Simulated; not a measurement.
# The cost of calculations on C2HFTe

C2HFTe (SMILES C#C[Te]F) has 5 atoms, and is taken here as neutral and with spin multiplicity 3, which need not be its ground state. A run at the PBE0/def2-TZVPD level (182 basis functions) needed 14 s, on 1 thread of an Arm Neoverse V1. Every run below took under a minute.

Neighbour distances: Te–F 1.94 Å, C–Te 2.02 Å, C–C 1.22 Å, C–H 1.08 Å. Single point, run with an electronic-structure code. Settings: def2-TZVPD (182 functions); unrestricted; core potential. PBE0 took 14 s on 1 thread of an Arm Neoverse V1. Result: energy −444.42972 hartree.

Another geometry was used too. Neighbour distances: Te–F 2.00 Å, C–Te 2.03 Å, C–C 1.20 Å, C–H 1.05 Å. Single point, run with an electronic-structure code. Settings: def2-SVP (73 functions); unrestricted; no search from other starts; core potential. r²SCAN-D4 took 3.9 s on 1 thread of an Arm Neoverse V1. Result: energy −444.39201 hartree.

The PBE0/def2-TZVPD run was launched with `dft run input.yaml --threads 1 --pin off --max-ram 2610MiB --events-out events.jsonl --progress --plain --runs-dir runs`.

Each time is the wall time of a single run on a host shared with other jobs, which makes it rough. The program was a development build of December 2026, and later builds may differ in speed. Unless noted, its times include a search for a lower state from other starts. The results hold for the settings shown, and need not be converged.
